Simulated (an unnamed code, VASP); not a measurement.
# What HSE06 cost for Ga8Sb3As5

The system is a crystal of composition Ga8Sb3As5. A run at the HSE06 level (16 atoms, 3×3×3 k mesh) needed 95 s in the unnamed code, on 16 threads of an Arm Neoverse V1.

Cell: 16 atoms, space group I-4m2, edges of 8.230 Å, angles of 60°, 24.63 Å³ per atom. Single points with analysis of states, run with the unnamed code. Settings: a 3×3×3 k mesh; no spin polarisation. Each run used 16 threads of an Arm Neoverse V1.

| Method | Basis | Gap (eV) | Wall time | Notes |
| --- | --- | --- | --- | --- |
| r²SCAN | PAW, 500 eV | 0.22 | 8.7 s |  |
| HSE06 | PAW, 420 eV | 0.57 | 95 s | also fields on a grid |

No ratio is drawn from the two times, since the runs differ in settings.

Starting cell: 16 atoms, space group I-4m2, edges of 8.230 Å, angles of 60°, 24.63 Å³ per atom. Relaxation of the atoms, computed with VASP 6.6.1. Settings: plane waves to 450 eV with PAW (As, Ga_d, Sb); a 3×3×3 k mesh; no spin polarisation; PBEsol. Result: no gap.

The HSE06 run was launched with `dft run input.yaml --threads 16 --pin off --max-ram 49152MiB --backend cpu --events-out ev --progress --plain --runs-dir out`.

Each time is the wall time of a single run on a shared host, where other jobs can slow it. The unnamed code was a development build of December 2026, and later builds may differ in speed. Gaps are read on the k mesh, which can miss the band edges. Results belong to these settings; their convergence is not shown here.
